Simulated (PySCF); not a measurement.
# C9H9NS at 2 levels of theory: results, times and hardware

C9H9NS (SMILES Cc1ccc2sc(C)nc2c1) has 20 atoms, and is taken here as neutral and with spin multiplicity 1. An NMR calculation at the PBE0/pcSseg-1 level (239 basis functions) finished in 36 s in PySCF, on 2 threads of an Intel Xeon Platinum 8488C (Sapphire Rapids). Every run below took under five minutes.

Neighbour distances: C–S 1.74 to 1.77 Å, C–N 1.29 to 1.38 Å, C–C 1.39 to 1.50 Å, C–H 1.09 to 1.10 Å. NMR calculations, run with PySCF 2.14.0 (with in-house routines). Settings: density fitting. Each run used 2 threads of an Intel Xeon Platinum 8488C (Sapphire Rapids).
- PBE0 (pcSseg-1, 239 functions; also field gradients and fields on a grid): 36 s; mean C shielding 68.8 ppm, mean H shielding 26.93 ppm, HOMO–LUMO gap 5.70 eV
- ωB97X-D (pcSseg-2, 529 functions): 2.9 min; mean C shielding 62.9 ppm, mean H shielding 26.99 ppm, HOMO–LUMO gap 9.01 eV

No ratio is drawn from the two times, since the runs differ in settings.

Each time is the wall time of a single run on a shared host, where other jobs can slow it. Results belong to these settings; their convergence is not shown here.
